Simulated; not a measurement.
# K4ScTl3: results and run times by method

The system is a crystal of composition K4ScTl3. A run at the r²SCAN level (8 atoms, 6×6×6 k mesh) took 65 s, on 1 thread of an Intel Xeon at 2.7 GHz. Every run below took under five minutes.

Cell: 8 atoms, space group R-3m, edges of 7.109 Å, angles of 68.1°, 37.22 Å³ per atom. Single points with forces and stress, computed with an electronic-structure code. Settings: no spin polarisation. Each run used 1 thread of an Intel Xeon at 2.7 GHz.
- PBE (plane waves to 420 eV with PAW; 3×3×3 mesh): 6.9 s; no gap, pressure 0.0 GPa
- r²SCAN (plane waves to 500 eV with PAW; 6×6×6 mesh): 65 s; no gap, pressure −0.9 GPa

No ratio is drawn from the two times, since the runs differ in settings.

The r²SCAN run was launched with `dft run input.yaml --threads 1 --pin off --max-ram 2560MiB --backend cpu --events-out ev --progress --plain --runs-dir out`.

Times are wall-clock times, each measured once on a shared host, where other jobs can slow it. The times of the program are those of a development build of December 2026. The results hold for the settings shown, and need not be converged.
